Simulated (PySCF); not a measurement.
# C2H5F3SSi: results and run times by method

C2H5F3SSi (SMILES F[SiH2]SCC(F)F) has 12 atoms, and is taken here as neutral and with spin multiplicity 1. An NMR calculation at the PBE0/pcSseg-1 level (158 basis functions) took 14 s in PySCF, on 1 thread of an Arm Neoverse V1. Every run below took under a minute.

Neighbour distances include: Si–S 2.15 Å, Si–F 1.62 Å, C–S 1.82 Å, C–F 1.35 to 1.36 Å. NMR calculations, run with PySCF 2.14.0 (with in-house routines). Settings: pcSseg-1 (158 functions); density fitting. Each one ran with 1 thread of an Arm Neoverse V1.

| Method | Mean C shielding (ppm) | Mean H shielding (ppm) | HOMO–LUMO gap (eV) | Wall time |
| --- | --- | --- | --- | --- |
| KT3 | 105.0 | 26.99 | 5.25 | 22 s |
| PBE | 98.6 | 26.71 | 5.19 | 20 s |
| LC-ωPBE | 111.2 | 27.12 | 12.43 | 27 s |
| PBE0 | 106.5 | 26.94 | 7.40 | 14 s |
| ωB97X-D | 106.9 | 27.12 | 11.10 | 19 s |

At the same numerical settings on the same kind of machine, PBE0 took about 0.67 times as long as PBE. A ratio under one can come from fewer iterations or a quieter host.

Times are wall-clock times, each measured once on a host shared with other jobs, which makes it rough. Results belong to these settings; their convergence is not shown here.
